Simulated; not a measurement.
What PBE and CCSD(T) cost for MoSiNH4F5

MoSiNH4F5 has 12 atoms, and is taken here as neutral and with spin multiplicity 1. A run at the CCSD(T)/def2-TZVPP level needed 7.1 min, on 8 threads of an Intel Xeon 6975P-C (Granite Rapids).

Neighbour distances include: Mo–F 1.84 to 1.85 Å, Mo–N 1.91 Å, Si–N 1.80 Å, Si–H 1.49 Å. Single points, run with an electronic-structure code. Settings: def2-TZVPP; core potential. Hardware for each run: 8 threads of an Intel Xeon 6975P-C (Granite Rapids).

Method     Energy (hartree)  Dipole (D)  Wall time  Notes
PBE-D4     −913.95220        3.74        1.7 s      also forces
r²SCAN-D4  −914.38139        3.89        2.8 s      also forces
B3LYP-D4   −914.63154        4.13        3.4 s      also forces
PBE0-D4    −913.89019        4.12        3.4 s      also forces
ωB97M-V    −914.29237        4.05        6.9 s      also forces
B2PLYP     −914.04302        –           6.7 s
MP2        −912.97533        –           4.5 s
CCSD(T)    −913.02418        –           7.1 min

At the same numerical settings on the same kind of machine, r²SCAN-D4 took about 1.7 times as long as PBE-D4, and ωB97M-V about 4.1 times. No ratio to PBE-D4 is drawn for B2PLYP, MP2 or CCSD(T), since the runs differ in settings.

The CCSD(T) run was launched with:
    dft run input.yaml --threads 8 --pin off --max-ram 18432MiB --backend cpu --events-out ev --progress --plain --runs-dir out

Each time is the wall time of a single run on a host shared with other jobs, which makes it rough. The program was a development build of December 2026, and later builds may differ in speed. Unless noted, its times include a search for a lower state from other starts. The results hold for the settings shown, and need not be converged.
